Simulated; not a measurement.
# Timings for NbAlF6: PBE and r²SCAN

The system is a crystal of composition NbAlF6. A run at the r²SCAN level (8 atoms, 6×6×8 k mesh) needed 9.0 min, on 1 thread of an Arm Neoverse V1. Every run below took under ten minutes.

Starting cell: 8 atoms, space group P312, edges of 4.964, 4.964 and 4.660 Å, angles of 90°, 90° and 120°, 12.43 Å³ per atom. Relaxation of cell and atoms, run with an electronic-structure code. Further output: populations. Settings: plane waves to 420 eV with PAW; a 6×6×8 k mesh; spin-polarised. PBE took 5.7 min on 1 thread of an Arm Neoverse V1. Result: relaxed volume 12.30 Å³/atom, no gap, net moment 2.00 μB.

Another cell: 8 atoms, space group P312, edges of 4.902, 4.902 and 4.726 Å, angles of 90°, 90° and 120°, 12.30 Å³ per atom. Single point with forces, stress and populations, computed with an electronic-structure code. Settings: plane waves to 500 eV with PAW; a 6×6×8 k mesh; spin-polarised. r²SCAN took 9.0 min on 1 thread of an Arm Neoverse V1. Result: gap 0.55 eV, pressure −4.1 GPa, largest force 0.220 eV/Å, net moment 2.00 μB.

The r²SCAN run was launched with `dft run input.yaml --threads 1 --pin off --max-ram 2560MiB --backend cpu --events-out ev --progress --plain --runs-dir out`.

Times are wall-clock times, each measured once on a host shared with other jobs, which makes it rough. The times of the program are those of a development build of December 2026. With spin, its times can include a search for a lower state. Gaps are read on the k mesh, which can miss the band edges. Some runs may not have reached the lowest state. Results belong to these settings; their convergence is not shown here.
